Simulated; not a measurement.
# Timings for Li16Nb15PO48: PBE, HSE06 and more

The system is a supercell of composition Li16Nb15PO48 with a charge of −1 per cell. A run at the HSE06 level (80 atoms, 1×1×1 k mesh) needed 48 s, on one NVIDIA H100 GPU and 4 threads of an AMD EPYC 7R13 (Zen 3), building on an earlier run.

Cell: 80 atoms, edges of 11.101 Å, angles of 55.7°, 10.90 Å³ per atom. Single points with forces, run with an electronic-structure code. Settings: spin-polarised; total moment held. Each run used one NVIDIA H100 GPU and 4 threads of an AMD EPYC 7R13 (Zen 3).

| Method | Basis | k mesh | Gap (eV) | Largest force (eV/Å) | Net moment (μB) | Wall time | Notes |
| --- | --- | --- | --- | --- | --- | --- | --- |
| PBE | PAW (an earlier set), 420 eV | 2×2×2 shifted | 1.15 | 0.216 | 1.00 | 32 s | started from an earlier run; also populations, field gradients and analysis of states |
| r²SCAN | PAW (an earlier set), 500 eV | 1×1×1 | 1.81 | 0.661 | 1.00 | 13 s |  |
| HSE06 | PAW (an earlier set), 420 eV | 1×1×1 | 2.62 | 1.000 | 1.00 | 48 s | started from an earlier run; also populations, field gradients and analysis of states |

No ratio to PBE is drawn for r²SCAN or HSE06, since the runs differ in settings.

Each time is the wall time of a single run on a shared host, where other jobs can slow it. Other jobs may have used the GPU too. The program was a development build of December 2026, and later builds may differ in speed. With spin, its times can include a search for a lower state. Gaps lie between the cell's highest filled and lowest empty level on the k mesh. The 1×1×1 mesh is coarse, and a denser one would cost more. Results belong to these settings; their convergence is not shown here.
